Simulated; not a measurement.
# Timings for Zn24TeO23: PBE and r²SCAN

The system is a supercell of composition Zn24TeO23. A run at the r²SCAN level (48 atoms, 3×2×2 k mesh) needed 91 s, on 4 threads of an Intel Xeon Platinum 8375C (Ice Lake).

Starting cell: 48 atoms, edges of 6.499, 9.748 and 10.411 Å, angles of 90°, 90° and 120°, 11.90 Å³ per atom. Relaxation of the atoms, computed with an electronic-structure code. Further output: populations and field gradients. Settings: plane waves to 420 eV with PAW; a 3×2×2 k mesh; no spin polarisation. PBE took 6.1 min on 4 threads of an Arm Neoverse V1. Result: gap 0.02 eV.

Cell: 48 atoms, edges of 6.499, 9.748 and 10.411 Å, angles of 90°, 90° and 120°, 11.90 Å³ per atom. Its atoms' positions may differ from those above. Single point with forces, stress, populations, fields on a grid and field gradients, computed with an electronic-structure code. Settings: plane waves to 500 eV with PAW; a 3×2×2 k mesh; no spin polarisation. r²SCAN took 91 s on 4 threads of an Intel Xeon Platinum 8375C (Ice Lake). Result: gap 0.34 eV, pressure 4.4 GPa, largest force 0.142 eV/Å.

The r²SCAN run was launched with `dft run input.yaml --threads 4 --pin off --max-ram 8192MiB --backend cpu --events-out ev --progress --plain --runs-dir out`.

Each time is the wall time of a single run on a host shared with other jobs, which makes it rough. The program was a development build of December 2026, and later builds may differ in speed. Gaps lie between the cell's highest filled and lowest empty level on the k mesh. The results hold for the settings shown, and need not be converged.
